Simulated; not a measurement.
# The cost of calculations on C4H6F3NO

C4H6F3NO (SMILES CN(C)C(=O)C(F)(F)F) has 15 atoms, and is taken here as neutral and with spin multiplicity 1. A geometry optimisation at the PBE0-D4/def2-TZVP level (315 basis functions) took 2.9 min, on 4 threads of an Arm Neoverse V1. Every run below took under five minutes.

Neighbour distances at the start include: C–F 1.33 to 1.36 Å, C–O 1.23 Å, C–N 1.37 to 1.45 Å, C–C 1.56 Å. Geometry optimisations, computed with an electronic-structure code. Hardware for each run: 4 threads of an Arm Neoverse V1.

| Method | Basis | Energy (hartree) | Dipole (D) | Wall time |
| --- | --- | --- | --- | --- |
| PBE-D4 | def2-SVP (156 functions) | −584.51074 | 3.90 | 9.2 s |
| HF | 6-31G* (147 functions) | −582.60092 | 4.22 | 39 s |
| PBE0-D4 | def2-TZVP (315 functions) | −585.19955 | 4.29 | 2.9 min |

No ratio to PBE-D4/def2-SVP is drawn for PBE0-D4/def2-TZVP, since the runs differ in settings.

The PBE0-D4/def2-TZVP run was launched with `dft run input.yaml --threads 4 --pin off --max-ram 10240MiB --backend cpu --events-out ev --progress --plain --runs-dir out`.

Times are wall-clock times, each measured once on a host shared with other jobs, which makes it rough. The times of the program are those of a development build of December 2026. Unless noted, its times include a search for a lower state from other starts. The results hold for the settings shown, and need not be converged.
